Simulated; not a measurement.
# What BLYP and CCSD(T) cost for CH4AlFO

CH4AlFO (SMILES [OH][AlH][CH2]F) has 8 atoms, and is taken here as neutral and with spin multiplicity 1. A run at the CCSD(T)/def2-TZVPP level (191 basis functions) finished in 61 s, on 2 threads of an Arm Neoverse V1. Every run below took under five minutes.

Neighbour distances include: Al–O 1.70 Å, Al–C 1.98 Å, C–F 1.40 Å, Al–H 1.58 Å. Single points, computed with an electronic-structure code. Hardware for each run: 2 threads of an Arm Neoverse V1.

| Method | Basis | Energy (hartree) | Correlation energy (hartree) | HOMO–LUMO gap (eV) | Dipole (D) | Wall time | Notes |
| --- | --- | --- | --- | --- | --- | --- | --- |
| BLYP-D4 | def2-TZVPP (191 functions) | −458.12284 | – | 4.90 | – | 1.9 s |  |
| revPBE-D4 | def2-TZVPP (191 functions) | −458.03378 | – | 4.95 | – | 1.9 s |  |
| B97M-V | def2-TZVPP (191 functions) | −458.03105 | – | 5.44 | – | 10 s |  |
| r²SCAN-D4 | def2-TZVPP (191 functions) | −458.01753 | – | 5.54 | 1.93 | 4.9 s | also forces |
| HSE06-D4 | def2-TZVPP (191 functions) | −457.79287 | – | 6.33 | – | 3.0 s |  |
| PBE0-D4 | def2-TZVPP (191 functions) | −457.80902 | – | 7.10 | – | 2.9 s |  |
| ωB97X-V | def2-TZVPP (191 functions) | −458.03622 | – | 11.41 | – | 8.0 s |  |
| B2PLYP | def2-TZVPP (191 functions) | −457.89504 | – | – | – | 4.8 s | 8 frozen orbitals |
| MP2 | def2-QZVPP (361 functions) | −457.37811 | −0.80334 | – | – | 16 s | 8 frozen orbitals |
| RPA@PBE | def2-TZVPP (191 functions) | −457.68970 | −1.18101 | – | – | 6.5 s | 8 frozen orbitals |
| CCSD(T) | def2-TZVPP (191 functions) | −457.34752 | −0.79020 | – | – | 61 s | 8 frozen orbitals |

With matching settings and hardware, B2PLYP/def2-TZVPP took about 2.5 times as long as BLYP-D4/def2-TZVPP, RPA@PBE/def2-TZVPP about 3.4 times and CCSD(T)/def2-TZVPP about 32 times. No ratio to BLYP-D4/def2-TZVPP is drawn for r²SCAN-D4/def2-TZVPP or MP2/def2-QZVPP, since the runs differ in settings.

The CCSD(T)/def2-TZVPP run was launched with `dft run in.yaml --threads 2 --pin off --events-out ev --progress --plain --max-ram 4352MiB`.

Each time is the wall time of a single run on a shared host, where other jobs can slow it. The times of the program are those of a development build of December 2026. Unless noted, its times include a search for a lower state from other starts. Results belong to these settings; their convergence is not shown here.
